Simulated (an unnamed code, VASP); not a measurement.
# SbSeBr at 6 levels of theory: results, times and hardware

The system is a slab of composition SbSeBr. A run at the HSE06 level (3 atoms, 6×6×1 k mesh) finished in 3.6 min in the unnamed code, on 4 threads of an Arm Neoverse V2.

Cell: 3 atoms, edges of 3.939, 3.939 and 30.504 Å, angles of 90°, 90° and 120°. Single points with forces and stress, run with the unnamed code. Settings: no spin polarisation.

| Method | Basis | k mesh | Gap (eV) | Largest force (eV/Å) | Wall time | Hardware | Notes |
| --- | --- | --- | --- | --- | --- | --- | --- |
| PBE | PAW, 420 eV | 6×6×1 | 1.60 | 0.183 | 5.4 s | 4 threads, Arm Neoverse N1 | also fields on a grid |
| r²SCAN | PAW, 500 eV | 12×12×1 | 1.73 | 0.006 | 14 s | 4 threads, Arm Neoverse V2 | also bands on a path |
| HF | PAW, 420 eV | 6×6×1 | 6.77 | 0.466 | 4.0 min | 4 threads, Arm Neoverse V2 | also bands on a path |
| HSE06 | PAW, 420 eV | 6×6×1 | 2.10 | 0.155 | 3.6 min | 4 threads, Arm Neoverse V2 | also bands on a path |
| PBE0 | PAW, 420 eV | 6×6×1 | 2.75 | 0.163 | 3.6 min | 4 threads, Arm Neoverse V2 | also bands on a path |

On like hardware and at like settings, PBE0 took about 0.90 times as long as HF. A ratio under one can come from fewer iterations or a quieter host. No ratio to HF is drawn for HSE06, because of possibly different loads on the hosts. The gap is 0.50 eV wider with HSE06 than with PBE.

The cell is the same as above. Single points with forces and stress, run with VASP 6.6.1. Settings: a 6×6×1 k mesh; no spin polarisation.

| Method | Basis | Gap (eV) | Largest force (eV/Å) | Hardware | Notes |
| --- | --- | --- | --- | --- | --- |
| PBE | PAW (Br, Sb, Se), 400 eV | 1.59 | 0.197 | 1 MPI rank, Intel Xeon (Emerald Rapids) |  |
| r²SCAN | PAW (Br, Sb, Se), 440 eV | 1.76 | 0.035 | 1 MPI rank, AMD EPYC (Zen 5) |  |
| PBE0 | PAW (Br, Sb, Se), 400 eV | 2.76 | 0.247 | 1 MPI rank, AMD EPYC (Zen 5) | also fields on a grid |

The gap is 1.17 eV wider with PBE0 than with PBE.

The starting cell is the same as above. Relaxation of the atoms and part of the cell, computed with the unnamed code. Settings: plane waves to 420 eV with PAW; a 6×6×1 k mesh; no spin polarisation. HSE06 took 8.5 min on 4 threads of an Arm Neoverse V2. Result: gap 2.11 eV.

Another structure of this composition, at the start: 3 atoms, edges of 3.970, 3.970 and 30.504 Å, angles of 90°, 90° and 120°. Relaxations of the atoms and part of the cell, computed with the unnamed code. Further output: fields on a grid. Settings: a 6×6×1 k mesh; no spin polarisation. Each one ran with 4 threads of an Arm Neoverse V2.

| Method | Basis | Gap (eV) | Wall time |
| --- | --- | --- | --- |
| PBEsol | PAW, 420 eV | 1.48 | 9.9 s |
| r²SCAN | PAW, 500 eV | 1.77 | 26 s |

No ratio is drawn from the two times, since the runs differ in settings.

The HSE06 (single point) run was launched with `dft run input.yaml --threads 4 --pin off --max-ram 5529MiB --backend cpu --events-out ev --progress --plain --runs-dir out`.

Each time is the wall time of a single run on a host shared with other jobs, which makes it rough. The unnamed code was a development build of December 2026, and later builds may differ in speed. Gaps lie between the cell's highest filled and lowest empty level on the k mesh. Results belong to these settings; their convergence is not shown here.
